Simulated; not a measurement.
# C2H7GeIn at 11 levels of theory: results, times and hardware

C2H7GeIn has 11 atoms, and is taken here as neutral and with spin multiplicity 1. A run at the CCSD(T)/def2-TZVPP level (258 basis functions) took 9.3 min, on 4 threads of an Arm Neoverse N1.

Neighbour distances: In–C 2.24 Å, C–C 1.33 Å, Ge–H 1.53 to 1.55 Å, C–H 1.09 Å. No bond of normal length joins C2H3In and GeH4, which come within 2.73 Å. Single points, run with an electronic-structure code. Settings: core potential. Hardware for each run: 4 threads of an Arm Neoverse N1.

| Method | Basis | Energy (hartree) | Correlation energy (hartree) | HOMO–LUMO gap (eV) | Dipole (D) | Wall time | Notes |
| --- | --- | --- | --- | --- | --- | --- | --- |
| BLYP-D4 | def2-TZVPP (258 functions) | −2347.52546 | – | 2.37 | – | 4.3 s |  |
| revPBE-D4 | def2-TZVPP (258 functions) | −2347.42847 | – | 2.48 | – | 4.2 s |  |
| B97M-V | def2-TZVPP (258 functions) | −2347.15392 | – | 2.53 | – | 21 s |  |
| r²SCAN-D4 | def2-TZVPP (258 functions) | −2347.54163 | – | 2.81 | 0.43 | 11 s | also forces |
| HSE06-D4 | def2-TZVPP (258 functions) | −2347.16651 | – | 3.31 | – | 7.5 s |  |
| PBE0-D4 | def2-TZVPP (258 functions) | −2347.17315 | – | 4.05 | – | 7.0 s |  |
| r²SCANh-D4 | def2-TZVPP (258 functions) | −2347.51642 | – | 3.41 | – | 11 s |  |
| B2PLYP | def2-TZVPP (258 functions) | −2346.87375 | – | – | – | 13 s | 15 frozen orbitals |
| MP2 | def2-QZVPP (495 functions) | −2345.76551 | −1.35392 | – | – | 54 s | 15 frozen orbitals |
| RPA@PBE | def2-TZVPP (258 functions) | −2345.70481 | −1.40674 | – | – | 14 s | 15 frozen orbitals |
| CCSD(T) | def2-TZVPP (258 functions) | −2345.31114 | −0.94667 | – | – | 9.3 min | 15 frozen orbitals |

At the same numerical settings on the same kind of machine, B2PLYP/def2-TZVPP took about 3.0 times as long as BLYP-D4/def2-TZVPP, RPA@PBE/def2-TZVPP about 3.1 times and CCSD(T)/def2-TZVPP about 130 times. No ratio to BLYP-D4/def2-TZVPP is drawn for r²SCAN-D4/def2-TZVPP or MP2/def2-QZVPP, since the runs differ in settings.

The CCSD(T)/def2-TZVPP run was launched with `dft run in.yaml --threads 4 --pin off --events-out ev --progress --plain --max-ram 10444MiB`.

Times are wall-clock times, each measured once on a host shared with other jobs, which makes it rough. The program was a development build of December 2026, and later builds may differ in speed. Unless noted, its times include a search for a lower state from other starts. Results belong to these settings; their convergence is not shown here.
